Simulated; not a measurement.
# What HF and r²SCAN cost for ZrH2O2Cl2

ZrH2O2Cl2 has 7 atoms, and is taken here as neutral and with spin multiplicity 1. A run at the r²SCAN-D4/def2-SVP level (105 basis functions) took 1.1 s, on 2 threads of an Intel Xeon 6975P-C (Granite Rapids).

Neighbour distances include: Zr–Cl 2.29 to 2.30 Å, Zr–O 1.90 to 2.26 Å, O–O 1.44 Å, Zr–H 1.76 Å. Single points, computed with an electronic-structure code. Each one ran with 2 threads of an Intel Xeon 6975P-C (Granite Rapids).
- r²SCAN-D4 (def2-SVP, 105 functions; no search from other starts; core potential): 1.1 s; energy −1118.69008 hartree, HOMO–LUMO gap 4.41 eV
- HF (STO-3G, 57 functions): 0.36 s; energy −4561.49816 hartree

No ratio is drawn from the two times, since the runs differ in settings.

The r²SCAN-D4/def2-SVP run was launched with `dft run input.yaml --threads 2 --pin off --max-ram 5220MiB --events-out events.jsonl --progress --plain --runs-dir runs`.

Each time is the wall time of a single run on a shared host, where other jobs can slow it. The program was a development build of December 2026, and later builds may differ in speed. Unless noted, its times include a search for a lower state from other starts. Results belong to these settings; their convergence is not shown here.
